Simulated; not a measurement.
# The cost of calculations on Si2H3S

Si2H3S has 6 atoms, and is taken here with a charge of −1 and with spin multiplicity 1. A run at the CCSD(T)/def2-TZVPPD level (198 basis functions) finished in 17 s, on 2 threads of an Intel Xeon 6975P-C (Granite Rapids). Every run below took under a minute.

Neighbour distances: Si–S 2.23 Å, Si–Si 2.21 Å, S–H 1.34 Å, Si–H 1.50 to 1.51 Å. Single points, run with an electronic-structure code. Settings: def2-TZVPPD (198 functions). Hardware for each run: 2 threads of an Intel Xeon 6975P-C (Granite Rapids).

| Method | Energy (hartree) | Correlation energy (hartree) | HOMO–LUMO gap (eV) | Wall time | Notes |
| --- | --- | --- | --- | --- | --- |
| PBE-D4 | −978.57581 | – | – | 1.7 s |  |
| r²SCAN-D4 | −978.95416 | – | – | 2.8 s |  |
| B3LYP-D4 | −979.10681 | – | – | 2.2 s |  |
| PBE0-D4 | −978.65637 | – | 3.60 | 2.0 s |  |
| ωB97M-V | −978.96106 | – | – | 6.0 s |  |
| CCSD(T) | −977.66427 | −0.50392 | – | 17 s | 15 frozen orbitals |

At the same numerical settings on the same kind of machine, r²SCAN-D4 took about 1.6 times as long as PBE-D4, ωB97M-V about 3.5 times and CCSD(T) about 9.7 times.

The CCSD(T) run was launched with `dft run in.yaml --threads 2 --pin off --events-out ev --progress --plain --max-ram 4352MiB`.

Each time is the wall time of a single run on a shared host, where other jobs can slow it. The program was a development build of December 2026, and later builds may differ in speed. Unless noted, its times include a search for a lower state from other starts. The results hold for the settings shown, and need not be converged.
